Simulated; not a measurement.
C4H8F at 4 levels of theory: results, times and hardware

C4H8F (SMILES CC[C](C)F) has 13 atoms, and is taken here as neutral and with spin multiplicity 2. A run at the CCSD(T)/def2-SVP level (110 basis functions) finished in 2.1 min, on 2 threads of an AMD EPYC (Zen 3). Every run below took under five minutes.

Neighbour distances: C–F 1.37 Å, C–C 1.49 to 1.54 Å, C–H 1.09 to 1.11 Å. Single points, run with an electronic-structure code. Settings: unrestricted. Each run used 2 threads of an AMD EPYC (Zen 3).

Method   Basis                       Energy (hartree)  Correlation energy (hartree)  Dipole (D)  Wall time  Notes
PBE0     def2-TZVPD (260 functions)  −256.84405        –                             1.68        46 s       also forces
MP2      def2-TZVPP (267 functions)  −256.54722        −0.91430                      –           30 s       5 frozen orbitals
CCSD(T)  def2-SVP (110 functions)    −256.14489        −0.80782                      –           2.1 min    5 frozen orbitals

No ratio to PBE0/def2-TZVPD is drawn for MP2/def2-TZVPP or CCSD(T)/def2-SVP, since the runs differ in settings.

Another geometry was used too. Neighbour distances: C–F 1.36 Å, C–C 1.48 to 1.54 Å, C–H 1.09 to 1.10 Å. Single point, run with an electronic-structure code. Settings: def2-SVP (110 functions); unrestricted; no search from other starts. r²SCAN-D4 took 8.8 s on 2 threads of an AMD EPYC (Zen 3). Result: energy −256.69663 hartree.

The CCSD(T)/def2-SVP run was launched with:
    dft run input.yaml --threads 2 --pin off --max-ram 4350MiB --events-out events.jsonl --progress --plain --runs-dir runs

Times are wall-clock times, each measured once on a shared host, where other jobs can slow it. The times of the program are those of a development build of December 2026. Unless noted, its times include a search for a lower state from other starts. The results hold for the settings shown, and need not be converged.
